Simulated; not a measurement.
# CH3ClFOTa: results and run times by method

CH3ClFOTa (SMILES [CH3][Ta](=[O])([F])[Cl]) has 8 atoms, and is taken here as neutral and with spin multiplicity 1. A run at the CCSD(T)/def2-TZVPP level (233 basis functions) needed 60 s, on 4 threads of an Intel Xeon 6975P-C (Granite Rapids). Every run below took under five minutes.

Neighbour distances include: Ta–Cl 2.30 Å, Ta–F 1.87 Å, Ta–O 1.71 Å, Ta–C 2.14 Å. Single points, computed with an electronic-structure code. Settings: core potential. Hardware for each run: 4 threads of an Intel Xeon 6975P-C (Granite Rapids).

| Method | Basis | Energy (hartree) | Correlation energy (hartree) | HOMO–LUMO gap (eV) | Dipole (D) | Wall time | Notes |
| --- | --- | --- | --- | --- | --- | --- | --- |
| BLYP-D4 | def2-TZVPP (233 functions) | −732.50337 | – | 4.75 | – | 1.2 s |  |
| revPBE-D4 | def2-TZVPP (233 functions) | −732.46663 | – | 4.81 | – | 1.3 s |  |
| B97M-V | def2-TZVPP (233 functions) | −732.36635 | – | 5.36 | – | 4.3 s |  |
| r²SCAN-D4 | def2-TZVPP (233 functions) | −732.44400 | – | 5.26 | 2.43 | 2.6 s | also forces |
| HSE06-D4 | def2-TZVPP (233 functions) | −732.13186 | – | 6.25 | – | 1.9 s |  |
| PBE0-D4 | def2-TZVPP (233 functions) | −732.15036 | – | 7.03 | – | 1.8 s |  |
| ωB97X-V | def2-TZVPP (233 functions) | −732.36109 | – | 11.69 | – | 4.3 s |  |
| B2PLYP | def2-TZVPP (233 functions) | −732.16550 | – | – | – | 3.3 s | 8 frozen orbitals |
| MP2 | def2-QZVPP (412 functions) | −731.54605 | −1.39567 | – | – | 10 s | 8 frozen orbitals |
| RPA@PBE | def2-TZVPP (233 functions) | −731.95186 | −1.90928 | – | – | 3.9 s | 8 frozen orbitals |
| CCSD(T) | def2-TZVPP (233 functions) | −731.45188 | −1.32505 | – | – | 60 s | 8 frozen orbitals |

On like hardware and at like settings, B2PLYP/def2-TZVPP took about 2.6 times as long as BLYP-D4/def2-TZVPP, RPA@PBE/def2-TZVPP about 3.1 times and CCSD(T)/def2-TZVPP about 48 times. No ratio to BLYP-D4/def2-TZVPP is drawn for r²SCAN-D4/def2-TZVPP or MP2/def2-QZVPP, since the runs differ in settings.

The CCSD(T)/def2-TZVPP run was launched with `dft run in.yaml --threads 4 --pin off --events-out ev --progress --plain --max-ram 10444MiB`.

Times are wall-clock times, each measured once on a shared host, where other jobs can slow it. The times of the program are those of a development build of December 2026. Unless noted, its times include a search for a lower state from other starts. The results hold for the settings shown, and need not be converged.
